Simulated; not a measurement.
# Timings for CH3F3SeSi: r²SCAN and PBE0

CH3F3SeSi (SMILES C[Se][Si](F)(F)F) has 9 atoms, and is taken here as neutral and with spin multiplicity 3, which need not be its ground state. A run at the PBE0/def2-SVPD level (178 basis functions) finished in 20 s, on 2 threads of an Arm Neoverse V2.

Neighbour distances: Si–Se 2.22 Å, C–Se 1.96 Å, Si–F 1.60 Å, C–H 1.10 Å. Single point, run with an electronic-structure code. Settings: def2-SVPD (178 functions); unrestricted. PBE0 took 20 s on 2 threads of an Arm Neoverse V2. Result: energy −3029.17090 hartree.

Another geometry was used too. Neighbour distances: Si–Se 2.21 Å, C–Se 1.97 Å, Si–F 1.58 to 1.59 Å, C–H 1.09 Å. Single point, computed with an electronic-structure code. Settings: def2-SVP (121 functions); unrestricted; no search from other starts. r²SCAN-D4 took 5.7 s on 2 threads of an Arm Neoverse V2. Result: energy −3029.69249 hartree.

The PBE0/def2-SVPD run was launched with `dft run input.yaml --threads 2 --pin off --max-ram 5220MiB --events-out events.jsonl --progress --plain --runs-dir runs`.

Each time is the wall time of a single run on a shared host, where other jobs can slow it. The program was a development build of December 2026, and later builds may differ in speed. Unless noted, its times include a search for a lower state from other starts. The results hold for the settings shown, and need not be converged.
